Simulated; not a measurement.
# C5H12Be: results and run times by method

C5H12Be has 18 atoms, and is taken here as neutral and with spin multiplicity 1. A run at the r²SCAN-D4/def2-SVP level (139 basis functions) needed 3.9 s, on 2 threads of an Arm Neoverse V1.

Neighbour distances: C–C 1.52 to 1.53 Å, Be–C 1.71 to 2.10 Å, C–H 1.09 to 1.11 Å, Be–H 1.29 Å. Single points, run with an electronic-structure code. Each one ran with 2 threads of an Arm Neoverse V1.
- r²SCAN-D4 (def2-SVP, 139 functions; no search from other starts): 3.9 s; energy −212.16158 hartree
- HF (STO-3G, 42 functions): 0.26 s; energy −208.42708 hartree

No ratio is drawn from the two times, since the runs differ in settings.

The r²SCAN-D4/def2-SVP run was launched with `dft run input.yaml --threads 2 --pin off --max-ram 4350MiB --events-out events.jsonl --progress --plain --runs-dir runs`.

Each time is the wall time of a single run on a shared host, where other jobs can slow it. The times of the program are those of a development build of December 2026. Unless noted, its times include a search for a lower state from other starts. The results hold for the settings shown, and need not be converged.
